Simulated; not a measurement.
What PBE and MP2 cost for Ti3Cl3

Ti3Cl3 has 6 atoms, and is taken here as neutral and with spin multiplicity 2. A run at the MP2/def2-TZVP level (246 basis functions) needed 71 s, on 4 threads of an Arm Neoverse V2, building on an earlier run. Every run below took under five minutes.

Neighbour distances: Ti–Ti 2.43 to 2.56 Å, Ti–Cl 2.21 to 2.22 Å. Single points, computed with an electronic-structure code. Settings: def2-TZVP (246 functions); unrestricted; no search from other starts; started from an earlier run. Each run used 4 threads of an Arm Neoverse V2.

Method     Energy (hartree)  Correlation energy (hartree)  Dipole (D)  Wall time  Notes
PBE-D4     −3927.92195       –                             8.17        34 s       also forces
revPBE-D4  −3928.60058       –                             –           29 s
B97M-V     −3928.09205       –                             –           2.3 min
r²SCAN-D4  −3928.93136       –                             –           42 s
PBE0-D4    −3928.02334       –                             –           50 s
MP2        −3925.28104       −1.41262                      –           71 s       30 frozen orbitals

No ratio to PBE-D4 is drawn for the higher levels, since the runs differ in settings. ⟨S²⟩ of the unrestricted determinant reaches 4.23, against 0.75 for a pure spin state.

The MP2 run was launched with:
    dft run in.yaml --threads 4 --pin off --events-out ev --progress --plain --max-ram 4787MiB

Times are wall-clock times, each measured once on a shared host, where other jobs can slow it. The program was a development build of December 2026, and later builds may differ in speed. The results hold for the settings shown, and need not be converged.
